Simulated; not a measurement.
# How long does PBE0 take for Ga3H2?

Ga3H2 has 5 atoms, and is taken here with a charge of +1 and with spin multiplicity 1. A run at the PBE0-D4/def2-TZVP level (156 basis functions) finished in 2.1 s, on 4 threads of an Arm Neoverse V2, building on an earlier run.

Neighbour distances: Ga–Ga 2.43 to 2.72 Å, Ga–H 1.59 Å. Single points, computed with an electronic-structure code. Settings: def2-TZVP (156 functions); no search from other starts; started from an earlier run. Hardware for each run: 4 threads of an Arm Neoverse V2.

| Method | Energy (hartree) | HOMO–LUMO gap (eV) | Wall time |
| --- | --- | --- | --- |
| PBE-D4 | −5774.61465 | 0.98 | 1.2 s |
| r²SCAN-D4 | −5775.44233 | 1.28 | 3.0 s |
| PBE0-D4 | −5774.72411 | 2.62 | 2.1 s |

No ratio to PBE-D4 is drawn for r²SCAN-D4 or PBE0-D4, because of a start from an earlier run.

The PBE0-D4 run was launched with `dft run in.yaml --threads 4 --pin off --events-out ev --progress --plain --max-ram 3916MiB`.

Each time is the wall time of a single run on a host shared with other jobs, which makes it rough. The program was a development build of December 2026, and later builds may differ in speed. The results hold for the settings shown, and need not be converged.
